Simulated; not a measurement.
# What PBE and r²SCAN cost for ScH2

The system is a periodic cell of composition ScH2. A relaxation of cell and atoms at the r²SCAN level (3 atoms, 8×8×8 k mesh) took 5.8 s, on 2 threads of an Arm Neoverse V2. Every run below took under a minute.

Starting cell: 3 atoms, edges of 3.292 Å, angles of 120.3°, 120.3° and 89.4°, 8.37 Å³ per atom. Relaxation of cell and atoms, computed with an electronic-structure code. Settings: plane waves to 500 eV with PAW; an 8×8×8 k mesh; no spin polarisation. r²SCAN took 5.8 s on 2 threads of an Arm Neoverse V2. Result: relaxed volume 9.00 Å³/atom, no gap.

Starting cell: 3 atoms, space group Fm-3m, edges of 3.266, 3.266 and 3.267 Å, angles of 60°, 8.21 Å³ per atom. Relaxation of cell and atoms, computed with an electronic-structure code. Settings: plane waves to 420 eV with PAW; an 8×8×8 k mesh; no spin polarisation. PBE took 13 s on 2 threads of an Arm Neoverse V1. Result: relaxed volume 9.07 Å³/atom, no gap.

The r²SCAN run was launched with `dft run input.yaml --threads 2 --pin off --max-ram 5120MiB --backend cpu --events-out ev --progress --plain --runs-dir out`.

Times are wall-clock times, each measured once on a host shared with other jobs, which makes it rough. The program was a development build of December 2026, and later builds may differ in speed. Results belong to these settings; their convergence is not shown here.
